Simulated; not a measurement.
# C5H10SSi at 2 levels of theory: results, times and hardware

C5H10SSi (SMILES S[SiH2]CC1C2CC12) has 17 atoms, and is taken here as neutral and with spin multiplicity 1. A run at the r²SCAN-D4/def2-SVP level (156 basis functions) took 2.5 s, on 4 threads of an Arm Neoverse V1. Every run below took under ten seconds.

Neighbour distances include: Si–S 2.16 Å, Si–C 1.89 Å, C–C 1.49 to 1.51 Å, S–H 1.32 Å. Single points, run with an electronic-structure code. Each run used 4 threads of an Arm Neoverse V1.

| Method | Basis | Energy (hartree) | Wall time | Notes |
| --- | --- | --- | --- | --- |
| r²SCAN-D4 | def2-SVP (156 functions) | −883.65450 | 2.5 s | no search from other starts |
| HF | STO-3G (53 functions) | −871.56337 | 0.22 s |  |

No cost ratio is given, since the runs differ in settings.

The r²SCAN-D4/def2-SVP run was launched with `dft run input.yaml --threads 4 --pin off --max-ram 7830MiB --events-out events.jsonl --progress --plain --runs-dir runs`.

Each time is the wall time of a single run on a host shared with other jobs, which makes it rough. The times of the program are those of a development build of December 2026. Unless noted, its times include a search for a lower state from other starts. The results hold for the settings shown, and need not be converged.
